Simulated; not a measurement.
# The cost of calculations on LaZr7O15

The system is a supercell of composition LaZr7O15 with a charge of +1 per cell. A run at the r²SCANh level (23 atoms, 1×1×1 shifted k mesh) took 13 s, on 8 threads of an Intel Xeon Platinum 8488C (Sapphire Rapids). Every run below took under a minute.

Cell: 23 atoms, edges of 7.358 Å, angles of 121°, 121° and 88.2°, 12.05 Å³ per atom. Single points with forces, run with an electronic-structure code. Settings: a 1×1×1 shifted k mesh; no spin polarisation. Each one ran with 8 threads of an Intel Xeon Platinum 8488C (Sapphire Rapids).
- PBE (plane waves to 420 eV with PAW (an earlier set)): 1.4 s; gap 1.41 eV, largest force 4.849 eV/Å
- r²SCANh (plane waves to 500 eV with PAW (an earlier set)): 13 s; gap 2.43 eV, largest force 5.229 eV/Å

No cost ratio is given, since the runs differ in settings. The forces show that the atoms are well away from equilibrium.

The r²SCANh run was launched with `dft run input.yaml --threads 8 --pin off --max-ram 18841MiB --backend cpu --events-out ev --progress --plain --runs-dir out`.

Times are wall-clock times, each measured once on a shared host, where other jobs can slow it. The program was a development build of December 2026, and later builds may differ in speed. Gaps lie between the cell's highest filled and lowest empty level on the k mesh. The 1×1×1 mesh is coarse, and a denser one would cost more. The results hold for the settings shown, and need not be converged.
